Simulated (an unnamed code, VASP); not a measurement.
KSi32 at 4 levels of theory: results, times and hardware

The system is a supercell of composition KSi32 with a charge of +1 per cell.

Cell: 33 atoms, edges of 9.474 Å, angles of 109.5°, 19.84 Å³ per atom. Single points with forces, computed with the unnamed code. Settings: no spin polarisation. Each one ran with one NVIDIA H100 GPU and 2 threads of an AMD EPYC 7R13 (Zen 3).

Method  Basis                         k mesh         Gap (eV)  Largest force (eV/Å)  Wall time
LDA     PAW (an earlier set), 420 eV  1×1×1 shifted  1.90      0.078                 2.9 s
PBE     PAW (an earlier set), 420 eV  2×2×2 shifted  1.31      0.112                 2.5 s
r²SCAN  PAW (an earlier set), 500 eV  1×1×1 shifted  2.27      0.053                 3.5 s

No ratio to PBE is drawn for r²SCAN, since the runs differ in settings.

Cell: 33 atoms, edges of 9.474 Å, angles of 109.5°, 19.84 Å³ per atom. Its atoms' positions may differ from those above. Single points with forces and stress, run with VASP 6.6.1. Settings: plane waves to 400 eV with PAW (K_sv, Si); a 1×1×1 k mesh; no spin polarisation. Hardware for each run: 1 MPI rank on an Intel Xeon.

Method  Largest force (eV/Å)  Notes
PBE     0.036
PBE0    0.070                 PRECFOCK = Fast

Each step of the PBE0 run was launched with:
    mpirun -np 1 vasp_gam > vasp.out

Times are wall-clock times, each measured once on a shared host, where other jobs can slow it. Other jobs may have used the GPU too. The unnamed code was a development build of December 2026, and later builds may differ in speed. Gaps lie between the cell's highest filled and lowest empty level on the k mesh. The 1×1×1 mesh is coarse, and a denser one would cost more. The results hold for the settings shown, and need not be converged.
